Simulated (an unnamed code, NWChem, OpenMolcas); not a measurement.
# How long does CCSD(T) take for AlBNH4F?

AlBNH4F has 8 atoms, and is taken here with a charge of −1 and with spin multiplicity 2. A run at the CCSD(T)/def2-SVP level (80 basis functions) needed 15 s in the unnamed code, on 1 thread of an Arm Neoverse V1.

Neighbour distances include: Al–N 1.84 Å, Al–B 2.07 Å, B–F 1.39 Å, Al–H 1.64 Å. Single points, run with the unnamed code. Settings: def2-SVP (80 functions); unrestricted. Hardware for each run: 1 thread of an Arm Neoverse V1.

| Method | Energy (hartree) | Correlation energy (hartree) | Wall time | Notes |
| --- | --- | --- | --- | --- |
| PBE | −423.77631 | – | 3.3 s |  |
| SVWN5 | −421.68381 | – | 1.4 s |  |
| r²SCAN | −424.00592 | – | 6.3 s |  |
| HF | −422.63978 | – | 1.3 s |  |
| B3LYP | −424.15114 | – | 3.9 s |  |
| PBE0-D4 | −423.81617 | – | 3.6 s |  |
| ωB97M-V | −424.03130 | – | 18 s |  |
| B2PLYP | −423.83062 | – | 4.8 s | 8 frozen orbitals |
| MP2 | −423.15028 | −0.51050 | 1.1 s | 8 frozen orbitals |
| RPA@PBE | −423.44333 | −0.84150 | 4.2 s | 8 frozen orbitals |
| CCSD(T) | −423.20083 | −0.56105 | 15 s | 8 frozen orbitals |

No ratio to PBE is drawn for the higher levels, because of different settings or searches for a lower state. MP2 gives 91 % of the correlation energy of CCSD(T).

Another geometry was used too. Neighbour distances include: Al–N 1.77 Å, Al–B 2.17 Å, B–F 1.33 Å, Al–H 1.59 Å. Single points, computed with OpenMolcas 26.06. Settings: def2-SVPD (119 functions); unrestricted. Hardware for each run: 1 thread of an AMD EPYC 7R43 (Zen 3).

| Method | Energy (hartree) |
| --- | --- |
| PBE | −423.79942 |
| r²SCAN | −424.02479 |
| HF | −422.65679 |
| B3LYP | −424.17507 |

The highest filled level lies above zero in at least one run, where the extra charge is then held only by the finite basis.

The geometry is the same as just above. Single points, computed with NWChem 7.3.0. Settings: def2-SVPD (119 functions); unrestricted.

| Method | Energy (hartree) | Correlation energy (hartree) | Notes |
| --- | --- | --- | --- |
| PBE | −423.79942 | – |  |
| HF | −422.65679 | – |  |
| B3LYP | −424.17507 | – |  |
| MP2 | −423.19831 | −0.54152 | 8 frozen orbitals |

On like hardware and at like settings, B3LYP took about as long as PBE. No ratio to PBE is drawn for MP2, since the runs differ in hardware and settings. The highest filled level lies above zero in at least one run, where the extra charge is then held only by the finite basis.

The CCSD(T)/def2-SVP run was launched with `dft run job.yaml --threads 1 --pin off --max-ram 3480MiB --events-out events.jsonl --progress --plain --runs-dir runs`.

Each time is the wall time of a single run on a shared host, where other jobs can slow it. The unnamed code was a development build of December 2026, and later builds may differ in speed. Unless noted, its times include a search for a lower state from other starts. Results belong to these settings; their convergence is not shown here.
